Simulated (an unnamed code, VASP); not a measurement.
How long does r²SCAN take for Na2ZrS3?

The system is a crystal of composition Na2ZrS3. A relaxation of cell and atoms at the r²SCAN+rVV10 level (6 atoms, 4×4×4 k mesh) took 22 min in VASP, with 1 MPI rank on an AMD EPYC (Zen 5).

Starting cell: 6 atoms, space group R-3m, edges of 5.122 Å, angles of 84.9°, 22.14 Å³ per atom. Relaxation of cell and atoms, run with VASP 6.6.1. Settings: plane waves to 550 eV with PAW (Na_pv, S, Zr_sv); a 4×4×4 k mesh; no spin polarisation. r²SCAN+rVV10 took 22 min with 1 MPI rank on an AMD EPYC (Zen 5). Result: relaxed volume 22.41 Å³/atom, gap 0.39 eV.

The time of r²SCAN+rVV10 includes a first relaxation with PBE, which took 2.5 min.

Starting cell: 6 atoms, space group R-3m, edges of 5.449 Å, angles of 64.5°, 20.94 Å³ per atom. Relaxation of cell and atoms, run with the unnamed code. Further output: fields on a grid. Settings: plane waves to 420 eV with PAW; a 4×4×4 k mesh; no spin polarisation. PBEsol result: relaxed volume 22.15 Å³/atom, gap 0.02 eV.

Each step of the r²SCAN+rVV10 run was launched with:
    mpirun -np 1 vasp_std > vasp.out

Each time is the wall time of a single run on a host shared with other jobs, which makes it rough. Gaps are read on the k mesh, which can miss the band edges. The results hold for the settings shown, and need not be converged.
